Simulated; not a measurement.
# Timings for K4Se: PBE, CCSD(T) and more

K4Se has 5 atoms, and is taken here as neutral and with spin multiplicity 1. A run at the CCSD(T)/def2-TZVPP level (180 basis functions) needed 83 s, on 4 threads of an Arm Neoverse V2, building on an earlier run. Every run below took under five minutes.

Neighbour distances: K–Se 3.02 to 3.07 Å, K–K 4.41 to 4.75 Å. Single points, computed with an electronic-structure code. Settings: no search from other starts. Each run used 4 threads of an Arm Neoverse V2.

| Method | Basis | Energy (hartree) | Correlation energy (hartree) | HOMO–LUMO gap (eV) | Dipole (D) | Wall time | Notes |
| --- | --- | --- | --- | --- | --- | --- | --- |
| PBE-D4 | def2-TZVP (180 functions) | −4800.14204 | – | 0.57 | 1.40 | 3.3 s | started from an earlier run; also forces |
| revPBE-D4 | def2-TZVP (180 functions) | −4800.76455 | – | 0.54 | – | 2.6 s | started from an earlier run |
| r²SCAN-D4 | def2-TZVP (180 functions) | −4801.20863 | – | 0.59 | – | 7.0 s | started from an earlier run |
| HF | STO-3G (70 functions) | −4745.97149 | – | 3.82 | – | 0.35 s |  |
| B3LYP-D4 | def2-TZVP (180 functions) | −4801.46714 | – | 0.98 | – | 4.2 s | started from an earlier run |
| PBE0-D4 | def2-TZVP (180 functions) | −4800.40563 | – | 1.11 | – | 4.7 s | started from an earlier run |
| r²SCAN0-D4 | def2-TZVP (180 functions) | −4801.20747 | – | 1.10 | – | 9.0 s | started from an earlier run |
| MP2 | def2-TZVP (180 functions) | −4797.52858 | −0.95341 | – | – | 3.3 s | 29 frozen orbitals; started from an earlier run |
| CCSD(T) | def2-TZVPP (180 functions) | −4797.59832 | −1.02315 | – | – | 83 s | 29 frozen orbitals; started from an earlier run |

No ratio to PBE-D4/def2-TZVP is drawn for the higher levels, since the runs differ in settings.

The CCSD(T)/def2-TZVPP run was launched with `dft run in.yaml --threads 4 --pin off --events-out ev --progress --plain --max-ram 4787MiB`.

Times are wall-clock times, each measured once on a host shared with other jobs, which makes it rough. The times of the program are those of a development build of December 2026. Results belong to these settings; their convergence is not shown here.
